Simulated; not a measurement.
# What MP2 and CCSD(T) cost for C3H8AlBO

C3H8AlBO has 14 atoms, and is taken here as neutral and with spin multiplicity 1. A run at the CCSD(T)/def2-SVP level (128 basis functions) took 8.7 s, on 2 threads of an Intel Xeon 6975P-C (Granite Rapids). Every run below took under ten seconds.

Neighbour distances include: Al–O 1.95 Å, Al–C 1.96 Å, Al–B 2.09 Å, C–O 1.26 Å. Single points, computed with an electronic-structure code. Each run used 2 threads of an Intel Xeon 6975P-C (Granite Rapids).
- MP2 (def2-TZVPP, 309 functions; 10 frozen orbitals): 6.9 s; energy −460.72829 hartree, correlation energy −0.93185 hartree
- CCSD(T) (def2-SVP, 128 functions; 10 frozen orbitals): 8.7 s; energy −460.30847 hartree, correlation energy −0.84342 hartree

No ratio is drawn from the two times, since the runs differ in settings.

The CCSD(T)/def2-SVP run was launched with `dft run input.yaml --threads 2 --pin off --max-ram 5220MiB --events-out events.jsonl --progress --plain --runs-dir runs`.

Times are wall-clock times, each measured once on a shared host, where other jobs can slow it. The program was a development build of December 2026, and later builds may differ in speed. Unless noted, its times include a search for a lower state from other starts. The results hold for the settings shown, and need not be converged.
